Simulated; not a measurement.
# What r²SCAN and CCSD(T) cost for C2H7BGa

C2H7BGa has 11 atoms, and is taken here with a charge of +1 and with spin multiplicity 1. A run at the CCSD(T)/def2-SVP level (109 basis functions) took 9.3 s, on 2 threads of an Arm Neoverse V2.

Neighbour distances: B–C 1.54 to 1.56 Å, C–H 1.10 to 1.11 Å, B–H 1.26 Å. No bond of normal length joins C2H7B and Ga, which come within 2.09 Å. Single points, computed with an electronic-structure code. Each run used 2 threads of an Arm Neoverse V2.
- PBE0 (def2-TZVPD, 228 functions; also forces): 8.1 s; energy −2029.52608 hartree, HOMO–LUMO gap 6.14 eV
- MP2 (def2-TZVPP, 239 functions; 12 frozen orbitals): 5.4 s; energy −2028.20675 hartree, correlation energy −0.64434 hartree
- CCSD(T) (def2-SVP, 109 functions; 12 frozen orbitals): 9.3 s; energy −2027.81893 hartree, correlation energy −0.61962 hartree

No ratio to PBE0/def2-TZVPD is drawn for MP2/def2-TZVPP or CCSD(T)/def2-SVP, since the runs differ in settings.

Another geometry was used too. Neighbour distances: B–C 1.57 Å, C–H 1.09 to 1.10 Å, B–H 1.17 Å. No bond of normal length joins C2H7B and Ga, which come within 2.68 Å. Single point, computed with an electronic-structure code. Settings: def2-SVP (109 functions); no search from other starts. r²SCAN-D4 took 2.1 s on 2 threads of an Arm Neoverse V2. Result: energy −2029.45603 hartree.

The CCSD(T)/def2-SVP run was launched with `dft run input.yaml --threads 2 --pin off --max-ram 4350MiB --events-out events.jsonl --progress --plain --runs-dir runs`.

Times are wall-clock times, each measured once on a shared host, where other jobs can slow it. The program was a development build of December 2026, and later builds may differ in speed. Unless noted, its times include a search for a lower state from other starts. The results hold for the settings shown, and need not be converged.
